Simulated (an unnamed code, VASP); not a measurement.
# How long does r²SCAN take for BaGe2O3?

The system is a crystal of composition BaGe2O3. A relaxation of cell and atoms at the r²SCAN+rVV10 level (6 atoms, 6×6×6 k mesh) needed 80 s in the unnamed code, on 2 threads of an Intel Xeon 6975P-C (Granite Rapids).

Starting cell: 6 atoms, space group Cmmm, edges of 6.683, 6.683 and 3.408 Å, angles of 90°, 90° and 142.8°, 15.35 Å³ per atom. Relaxation of cell and atoms, run with the unnamed code. Settings: plane waves to 500 eV with PAW; a 6×6×6 k mesh; no spin polarisation. r²SCAN+rVV10 took 80 s on 2 threads of an Intel Xeon 6975P-C (Granite Rapids). Result: relaxed volume 15.19 Å³/atom, no gap.

The cell is the same as at the start above. Single point with forces, stress and fields on a grid, computed with VASP 6.6.1. Settings: plane waves to 600 eV with PAW (Ba_sv, Ge_d, O); a 6×6×6 k mesh; no spin polarisation; PBEsol. Result: no gap, pressure 1.2 GPa, largest force 0.058 eV/Å.

The r²SCAN+rVV10 run was launched with `dft run input.yaml --threads 2 --pin off --max-ram 2211MiB --backend cpu --events-out ev --progress --plain --runs-dir out`.

Times are wall-clock times, each measured once on a host shared with other jobs, which makes it rough. The times of the unnamed code are those of a development build of December 2026. The results hold for the settings shown, and need not be converged.
